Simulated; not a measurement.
# CH6NPSi at 2 levels of theory: results, times and hardware

CH6NPSi (SMILES P[SiH]1CN1) has 10 atoms, and is taken here as neutral and with spin multiplicity 3, which need not be its ground state. A run at the B2GP-PLYP/aug-pcseg-2 level (330 basis functions) needed 3.2 min, on 2 threads of an Arm Neoverse V1.

Neighbour distances include: Si–P 2.41 Å, Si–N 1.73 Å, Si–C 1.92 Å, C–N 1.32 Å. The geometry need not be a minimum. Single point with forces, run with an electronic-structure code. Settings: x2c-TZVPPall (230 functions); unrestricted. B3LYP5 took 38 s on 2 threads of an Arm Neoverse V1. Result: energy −728.39438 hartree, dipole 3.20 D.

Another geometry was used too. Neighbour distances include: Si–P 1.82 Å, Si–N 1.94 Å, Si–C 2.28 Å, P–H 1.26 to 1.61 Å. The geometry need not be a minimum. Single point with forces, computed with an electronic-structure code. Settings: aug-pcseg-2 (330 functions); unrestricted. B2GP-PLYP (12 frozen orbitals) took 3.2 min on 2 threads of an Arm Neoverse V1. Result: energy −726.59819 hartree.

The B2GP-PLYP/aug-pcseg-2 run was launched with `dft run in.yaml --threads 2 --pin off --events-out ev --progress --plain --max-ram 4352MiB`.

Each time is the wall time of a single run on a shared host, where other jobs can slow it. The times of the program are those of a development build of December 2026. Unless noted, its times include a search for a lower state from other starts. Results belong to these settings; their convergence is not shown here.
